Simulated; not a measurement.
# CH3AlO at 8 levels of theory: results, times and hardware

CH3AlO has 6 atoms, and is taken here with a charge of +1 and with spin multiplicity 2. A run at the CCSD(T)/def2-TZVPP level (146 basis functions) took 43 s, on 2 threads of an Arm Neoverse V2. Every run below took under a minute.

Neighbour distances include: Al–O 1.95 Å, Al–C 1.94 Å, C–O 1.25 Å, Al–H 1.58 Å. Single points, run with an electronic-structure code. Settings: unrestricted. Hardware for each run: 2 threads of an Arm Neoverse V2.

| Method | Basis | Energy (hartree) | Correlation energy (hartree) | Wall time | Notes |
| --- | --- | --- | --- | --- | --- |
| PBE-D4 | def2-TZVPP (146 functions) | −356.94731 | – | 6.0 s |  |
| r²SCAN-D4 | def2-TZVPP (146 functions) | −357.12303 | – | 11 s |  |
| B3LYP-D4 | def2-TZVPP (146 functions) | −357.23778 | – | 11 s |  |
| PBE0-D4 | def2-TZVPP (146 functions) | −356.96221 | – | 6.5 s |  |
| ωB97M-V | def2-TZVPP (146 functions) | −357.14715 | – | 26 s |  |
| B2PLYP | def2-TZVPP (146 functions) | −357.00961 | – | 9.0 s | 7 frozen orbitals |
| MP2 | def2-QZVPP (274 functions) | −356.55436 | −0.46967 | 24 s | 7 frozen orbitals |
| CCSD(T) | def2-TZVPP (146 functions) | −356.55630 | −0.48456 | 43 s | 7 frozen orbitals |

No ratio to PBE-D4/def2-TZVPP is drawn for the higher levels, because of different settings or searches for a lower state.

The CCSD(T)/def2-TZVPP run was launched with `dft run in.yaml --threads 2 --pin off --events-out ev --progress --plain --max-ram 4352MiB`.

Times are wall-clock times, each measured once on a host shared with other jobs, which makes it rough. The program was a development build of December 2026, and later builds may differ in speed. Unless noted, its times include a search for a lower state from other starts. Results belong to these settings; their convergence is not shown here.
